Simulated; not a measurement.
# How long does HSE06 take for LiAuO2?

The system is a crystal of composition LiAuO2. A run at the HSE06 level (8 atoms, 6×6×6 k mesh) finished in 2.4 min, on 4 threads of an AMD EPYC 9R45 (Zen 5). Every run below took under five minutes.

Cell: 8 atoms, space group I4_122, edges of 6.076 Å, angles of 139.5°, 139.5° and 58.7°, 11.74 Å³ per atom. Single points with forces, stress and bands on a path, computed with an electronic-structure code. Settings: no spin polarisation. Each run used 4 threads of an AMD EPYC 9R45 (Zen 5).
- PBE (plane waves to 420 eV with PAW; 8×8×8 mesh; also fields on a grid): 3.5 s; gap 1.71 eV, pressure 4.7 GPa, largest force 0.232 eV/Å
- r²SCAN (plane waves to 500 eV with PAW; 8×8×8 mesh): 4.2 s; gap 2.01 eV, pressure 0.0 GPa, largest force 0.000 eV/Å
- HSE06 (plane waves to 420 eV with PAW; 6×6×6 mesh; also fields on a grid): 2.4 min; gap 3.24 eV, pressure −2.0 GPa, largest force 0.383 eV/Å
- PBE0 (plane waves to 420 eV with PAW; 6×6×6 mesh; also fields on a grid): 2.4 min; gap 3.99 eV, pressure −2.1 GPa, largest force 0.387 eV/Å

No ratio to PBE is drawn for r²SCAN, HSE06 or PBE0, since the runs differ in settings.

Starting cell: 8 atoms, space group I4_122, edges of 6.128 Å, angles of 139.1°, 139.1° and 59.2°, 12.21 Å³ per atom. Relaxation of cell and atoms, run with an electronic-structure code. Settings: plane waves to 500 eV with PAW; an 8×8×8 k mesh; no spin polarisation. r²SCAN took 14 s on 4 threads of an AMD EPYC 9R45 (Zen 5). Result: relaxed volume 11.74 Å³/atom, gap 2.01 eV.

The HSE06 run was launched with `dft run input.yaml --threads 4 --pin off --max-ram 5529MiB --backend cpu --events-out ev --progress --plain --runs-dir out`.

Each time is the wall time of a single run on a shared host, where other jobs can slow it. The times of the program are those of a development build of December 2026. Gaps are read on the k mesh, which can miss the band edges. The results hold for the settings shown, and need not be converged.
